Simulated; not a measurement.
# Timings for CH2OSn: r²SCAN, CCSD(T) and more

CH2OSn (SMILES [CH2]1[O][Sn]1) has 5 atoms, and is taken here as neutral and with spin multiplicity 1. A run at the CCSD(T)/def2-TZVPP level (140 basis functions) needed 22 s, on 1 thread of an Arm Neoverse V1. Every run below took under a minute.

Neighbour distances: Sn–O 2.07 Å, Sn–C 2.22 Å, C–O 1.40 Å, C–H 1.10 Å. Single points, computed with an electronic-structure code. Settings: core potential. Hardware for each run: 1 thread of an Arm Neoverse V1.

| Method | Basis | Energy (hartree) | Correlation energy (hartree) | HOMO–LUMO gap (eV) | Dipole (D) | Wall time | Notes |
| --- | --- | --- | --- | --- | --- | --- | --- |
| PBE0 | def2-TZVPD (151 functions) | −328.72341 | – | 3.09 | 2.76 | 4.8 s | also forces |
| CCSD(T) | def2-TZVPP (140 functions) | −327.98879 | −0.74977 | – | – | 22 s | 6 frozen orbitals |

No ratio is drawn from the two times, since the runs differ in settings.

Another geometry was used too. Neighbour distances: Sn–O 2.02 Å, Sn–C 2.17 Å, C–O 1.43 Å, C–H 1.09 Å. Single point, run with an electronic-structure code. Settings: def2-SVP (64 functions); no search from other starts; core potential. r²SCAN-D4 took 1.7 s on 1 thread of an Arm Neoverse V1. Result: energy −328.71623 hartree.

The CCSD(T)/def2-TZVPP run was launched with `dft run input.yaml --threads 1 --pin off --max-ram 2610MiB --events-out events.jsonl --progress --plain --runs-dir runs`.

Times are wall-clock times, each measured once on a shared host, where other jobs can slow it. The times of the program are those of a development build of December 2026. Unless noted, its times include a search for a lower state from other starts. The results hold for the settings shown, and need not be converged.
